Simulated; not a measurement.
# C9H23GeN: results and run times by method

C9H23GeN has 34 atoms, and is taken here as neutral and with spin multiplicity 3, which need not be its ground state. A run at the PBE0-D4/def2-SVP level (287 basis functions) took 23 s, on 6 threads of an Arm Neoverse V2. Every run below took under a minute.

Neighbour distances include: Ge–N 1.87 Å, Ge–C 1.98 to 1.99 Å, C–N 1.45 Å, C–C 1.53 Å. Single points, run with an electronic-structure code. Settings: unrestricted. Hardware for each run: 6 threads of an Arm Neoverse V2.
- PBE-D4 (def2-SVP, 287 functions; no search from other starts; started from an earlier run): 12 s; energy −2486.95539 hartree
- r²SCAN-D4 (def2-SVP, 287 functions; no search from other starts; started from an earlier run): 24 s; energy −2487.55497 hartree
- HF (6-31G*, 218 functions; also forces): 44 s; energy −2483.49177 hartree, dipole 3.97 D
- PBE0-D4 (def2-SVP, 287 functions; no search from other starts): 23 s; energy −2487.07677 hartree

No ratio to PBE-D4/def2-SVP is drawn for r²SCAN-D4/def2-SVP or PBE0-D4/def2-SVP, because of different settings or a start from an earlier run.

The PBE0-D4/def2-SVP run was launched with `dft run in.yaml --threads 6 --pin off --events-out ev --progress --plain --max-ram 7833MiB`.

Times are wall-clock times, each measured once on a host shared with other jobs, which makes it rough. The times of the program are those of a development build of December 2026. Unless noted, its times include a search for a lower state from other starts. Results belong to these settings; their convergence is not shown here.
